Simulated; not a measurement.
# What PBE and HSE06 cost for CdTlI3

The system is a crystal of composition CdTlI3. A run at the HSE06 level (5 atoms, 2×2×2 k mesh) finished in 23 s, on 4 threads of an Arm Neoverse N1. Every run below took under a minute.

Cell: 5 atoms, space group Pm-3m, edges of 5.889 Å, angles of 90°, 40.84 Å³ per atom. Single points with forces and stress, computed with an electronic-structure code. Settings: no spin polarisation.

| Method | Basis | k mesh | Gap (eV) | Pressure (GPa) | Wall time | Hardware | Notes |
| --- | --- | --- | --- | --- | --- | --- | --- |
| PBE | PAW, 420 eV | 4×4×4 | none | 0.7 | 3.4 s | 4 threads, Arm Neoverse N1 |  |
| r²SCAN | PAW, 500 eV | 4×4×4 | 0.26 | 0.0 | 10 s | 2 threads, Intel Xeon Platinum 8175M (Skylake) | also bands on a path |
| HSE06 | PAW, 420 eV | 2×2×2 | 0.62 | 0.5 | 23 s | 4 threads, Arm Neoverse N1 | also fields on a grid |

No ratio to PBE is drawn for r²SCAN or HSE06, since the runs differ in hardware or settings.

The HSE06 run was launched with `dft run input.yaml --threads 4 --pin off --max-ram 4608MiB --backend cpu --events-out ev --progress --plain --runs-dir out`.

Each time is the wall time of a single run on a host shared with other jobs, which makes it rough. The program was a development build of December 2026, and later builds may differ in speed. Gaps are read on the k mesh, which can miss the band edges. Results belong to these settings; their convergence is not shown here.
